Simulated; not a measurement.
# The cost of calculations on C8H16I2NiO2

C8H16I2NiO2 has 29 atoms, and is taken here with a charge of −1 and with spin multiplicity 2. A run at the PBE0-D4/def2-TZVP level (551 basis functions) took 24 s, on one NVIDIA H100 GPU and 2 threads of an AMD EPYC 7R13 (Zen 3), building on an earlier run. Every run below took under a minute.

Neighbour distances include: Ni–I 2.52 Å, Ni–O 2.08 Å, C–O 1.42 to 1.44 Å, C–C 1.52 to 1.54 Å. No bond of normal length joins C4H8I2NiO and C4H8O, which come within 2.24 Å. Single points, computed with an electronic-structure code. Settings: def2-TZVP (551 functions); unrestricted; no search from other starts; density fitting; core potential; started from an earlier run. Each run used one NVIDIA H100 GPU and 2 threads of an AMD EPYC 7R13 (Zen 3).
- PBE-D4: 20 s; energy −2568.22751 hartree
- PBE0-D4: 24 s; energy −2568.32546 hartree

No ratio is drawn from the two times, because of a start from an earlier run. The highest filled level lies above zero in at least one run, where the extra charge is then held only by the finite basis. A busy host probably lengthened the runs of PBE-D4 and PBE0-D4.

The PBE0-D4 run was launched with `dft run in.yaml --threads 2 --pin off --events-out ev --progress --plain --max-ram 32768MiB --backend cuda --devices 0, --max-vram 18GiB`.

Each time is the wall time of a single run on a host shared with other jobs, which makes it rough. Other jobs may have used the GPU too. The times of the program are those of a development build of December 2026. The results hold for the settings shown, and need not be converged.
